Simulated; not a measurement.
# Timings for BSiN: PBE, CCSD(T) and more

BSiN has 3 atoms, and is taken here with a charge of +1 and with spin multiplicity 2. A run at the CCSD(T)/def2-QZVPP level (184 basis functions) finished in 42 s, on 4 threads of an Arm Neoverse V1. Every run below took under a minute.

Neighbour distances: Si–N 1.66 Å, B–Si 2.08 Å, B–N 1.31 Å. Single points, run with an electronic-structure code.

| Method | Basis | Energy (hartree) | Correlation energy (hartree) | Wall time | Hardware | Notes |
| --- | --- | --- | --- | --- | --- | --- |
| PBE | cc-pVDZ (46 functions) | −368.43953 | – | 0.93 s | 1 thread, Arm Neoverse V2 | unrestricted |
| r²SCAN | cc-pVDZ (46 functions) | −368.61330 | – | 2.7 s | 1 thread, Arm Neoverse V2 | unrestricted |
| HF | cc-pVDZ (46 functions) | −367.70617 | – | 1.1 s | 1 thread, Arm Neoverse V2 | unrestricted |
| B3LYP | cc-pVDZ (46 functions) | −368.70549 | – | 1.3 s | 1 thread, Arm Neoverse V2 | unrestricted |
| PBE0 | cc-pVDZ (46 functions) | −368.46450 | – | 1.3 s | 1 thread, Arm Neoverse V2 | unrestricted |
| ωB97M-V | cc-pVDZ (46 functions) | −368.65718 | – | 6.0 s | 1 thread, Arm Neoverse V2 | unrestricted |
| B2PLYP | cc-pVDZ (46 functions) | −368.49320 | – | 3.1 s | 1 thread, Arm Neoverse V2 | 7 frozen orbitals; unrestricted |
| RPA@PBE | cc-pVDZ (46 functions) | −368.13710 | −0.45754 | 1.4 s | 1 thread, Arm Neoverse V2 | 7 frozen orbitals; unrestricted |
| BCCD | cc-pVDZ (46 functions) | −367.99779 | −0.29162 | 4.5 s | 1 thread, Arm Neoverse V2 | 7 frozen orbitals; unrestricted |
| CCSD(T) | cc-pVDZ (46 functions) | −368.01397 | −0.30780 | 4.2 s | 1 thread, Arm Neoverse V2 | 7 frozen orbitals; unrestricted |
| CCSD(T) | def2-TZVPP (104 functions) | −368.10657 | −0.36518 | 6.0 s | 1 × NVIDIA H100 + 2 threads, AMD EPYC 7R13 (Zen 3) | 7 frozen orbitals; unrestricted |
| CCSD(T) | def2-QZVPP (184 functions) | −368.13888 | −0.38549 | 42 s | 4 threads, Arm Neoverse V1 | 7 frozen orbitals; unrestricted |
| CCSDT | STO-3G (19 functions) | −363.60143 | −0.17999 | 1.9 s | 1 thread, Arm Neoverse V2 | 7 frozen orbitals; restricted open-shell |
| CCSDT(Q) | cc-pVDZ (46 functions) | −368.01669 | −0.31051 | 30 s | 1 thread, Arm Neoverse V2 | 7 frozen orbitals; unrestricted |
| full CI | STO-3G (19 functions) | −363.60249 | – | 3.2 s | 1 thread, Arm Neoverse V2 | 7 frozen orbitals; restricted open-shell |

No ratio to PBE/cc-pVDZ is drawn for the higher levels, because of different hardware or settings or searches for a lower state. CCSDT(Q)/cc-pVDZ lies 2.72 millihartree below CCSD(T)/cc-pVDZ.

The CCSD(T)/def2-QZVPP run was launched with `dft run in.yaml --threads 4 --pin off --events-out ev --progress --plain --max-ram 9574MiB`.

Each time is the wall time of a single run on a host shared with other jobs, which makes it rough. Other jobs may have used the GPU too. The program was a development build of December 2026, and later builds may differ in speed. Unless noted, its times include a search for a lower state from other starts. The results hold for the settings shown, and need not be converged.
